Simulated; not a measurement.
# How long does CCSD(T) take for AlBH2S?

AlBH2S (SMILES [AlH2][B]=S) has 5 atoms, and is taken here as neutral and with spin multiplicity 1. A run at the CCSD(T)/def2-TZVPP level (143 basis functions) finished in 8.5 s, on 2 threads of an Arm Neoverse V1. Every run below took under ten seconds.

Neighbour distances: B–S 1.61 Å, Al–B 2.10 Å, Al–H 1.58 Å. Single points, run with an electronic-structure code. Settings: def2-TZVPP (143 functions). Hardware for each run: 2 threads of an Arm Neoverse V1.
- PBE-D4: 1.4 s; energy −666.34337 hartree
- r²SCAN-D4: 3.0 s; energy −666.62017 hartree
- B3LYP-D4: 1.6 s; energy −666.74804 hartree
- PBE0-D4: 1.8 s; energy −666.40248 hartree, HOMO–LUMO gap 5.47 eV
- ωB97M-V: 6.0 s; energy −666.64103 hartree
- CCSD(T) (11 frozen orbitals): 8.5 s; energy −665.71640 hartree, correlation energy −0.38844 hartree

At the same numerical settings on the same kind of machine, r²SCAN-D4 took about 2.2 times as long as PBE-D4, ωB97M-V about 4.5 times and CCSD(T) about 6.3 times.

The CCSD(T) run was launched with `dft run in.yaml --threads 2 --pin off --events-out ev --progress --plain --max-ram 4352MiB`.

Each time is the wall time of a single run on a host shared with other jobs, which makes it rough. The times of the program are those of a development build of December 2026. Unless noted, its times include a search for a lower state from other starts. The results hold for the settings shown, and need not be converged.
